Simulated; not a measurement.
# C6H3FS: results and run times by method

C6H3FS (SMILES C#Cc1ccc(F)s1) has 11 atoms, and is taken here as neutral and with spin multiplicity 1. A run at the CCSD(T)/def2-SVP level (131 basis functions) finished in 20 s, on 4 threads of an Arm Neoverse V2. Every run below took under a minute.

Neighbour distances: C–S 1.74 to 1.76 Å, C–F 1.33 Å, C–C 1.22 to 1.42 Å, C–H 1.07 to 1.09 Å. Single points, computed with an electronic-structure code. Each one ran with 4 threads of an Arm Neoverse V2.
- MP2 (def2-TZVPP, 301 functions; 12 frozen orbitals): 7.8 s; energy −727.30278 hartree, correlation energy −1.34202 hartree
- CCSD(T) (def2-SVP, 131 functions; 12 frozen orbitals): 20 s; energy −726.59976 hartree, correlation energy −1.16038 hartree

No ratio is drawn from the two times, since the runs differ in settings.

Another geometry was used too. Neighbour distances: C–S 1.73 to 1.75 Å, C–F 1.33 Å, C–C 1.20 to 1.41 Å, C–H 1.05 to 1.07 Å. Single point, run with an electronic-structure code. Settings: def2-SVP (131 functions); no search from other starts. r²SCAN-D4 took 1.7 s on 4 threads of an Arm Neoverse V2. Result: energy −727.80982 hartree.

The CCSD(T)/def2-SVP run was launched with `dft run input.yaml --threads 4 --pin off --max-ram 7830MiB --events-out events.jsonl --progress --plain --runs-dir runs`.

Each time is the wall time of a single run on a shared host, where other jobs can slow it. The program was a development build of December 2026, and later builds may differ in speed. Unless noted, its times include a search for a lower state from other starts. The results hold for the settings shown, and need not be converged.
